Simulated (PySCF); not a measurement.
# Timings for HoH5O: PBE and TPSS

HoH5O has 7 atoms, and is taken here as neutral and with spin multiplicity 1. A run at the TPSS level (72 basis functions) took 4.5 s in PySCF, on 2 threads of an Arm Neoverse V2, building on an earlier run.

Neighbour distances: Ho–O 2.36 Å, Ho–H 2.01 to 2.03 Å, O–H 0.97 Å. Single points with forces, run with PySCF 2.14.0. Settings: Ho lcecp-1-SVP with ECP56, H def2-SVP, O def2-SVP (72 functions); density fitting; 10 f electrons in the core, outside the multiplicity; started from an earlier run. Hardware for each run: 2 threads of an Arm Neoverse V2.
- PBE: 3.0 s; energy −115.69015 hartree, HOMO–LUMO gap 3.53 eV, dipole 5.17 D
- TPSS: 4.5 s; energy −115.79440 hartree, HOMO–LUMO gap 3.99 eV, dipole 5.23 D

No ratio is drawn from the two times, because of a start from an earlier run.

The TPSS run was launched with `OMP_NUM_THREADS=2 python run.py`.

Each time is the wall time of a single run on a host shared with other jobs, which makes it rough. Results belong to these settings; their convergence is not shown here.
